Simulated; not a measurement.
# Timings for Ag2HgSnS4: PBE and r²SCAN

The system is a crystal of composition Ag2HgSnS4. A run at the r²SCAN level (8 atoms, 4×4×4 k mesh) finished in 46 s, on 1 thread of an Intel Xeon Platinum 8488C (Sapphire Rapids). Every run below took under five minutes.

Starting cell: 8 atoms, space group I-42m, edges of 5.837, 5.837 and 7.051 Å, angles of 65.5°, 65.5° and 90°, 24.35 Å³ per atom. Relaxation of the atoms, computed with an electronic-structure code. Further output: DOS, Bader charges, populations and fields on a grid. Settings: plane waves to 420 eV with PAW; a 6×6×6 k mesh; no spin polarisation; started from an earlier run. PBE took 1.8 min on 2 threads of an Intel Xeon Platinum 8259CL (Cascade Lake). Result: no gap.

Another cell: 8 atoms, space group I-42m, edges of 5.817, 5.817 and 6.997 Å, angles of 65.4°, 65.4° and 90°, 23.94 Å³ per atom. Single point with forces, stress and fields on a grid, run with an electronic-structure code. Settings: plane waves to 500 eV with PAW; a 4×4×4 k mesh; no spin polarisation. r²SCAN took 46 s on 1 thread of an Intel Xeon Platinum 8488C (Sapphire Rapids). Result: no gap, pressure 1.5 GPa, largest force 1.387 eV/Å.

The forces show that the atoms are well away from equilibrium.

The r²SCAN run was launched with `dft run input.yaml --threads 1 --pin off --max-ram 2560MiB --backend cpu --events-out ev --progress --plain --runs-dir out`.

Each time is the wall time of a single run on a host shared with other jobs, which makes it rough. The times of the program are those of a development build of December 2026. Results belong to these settings; their convergence is not shown here.
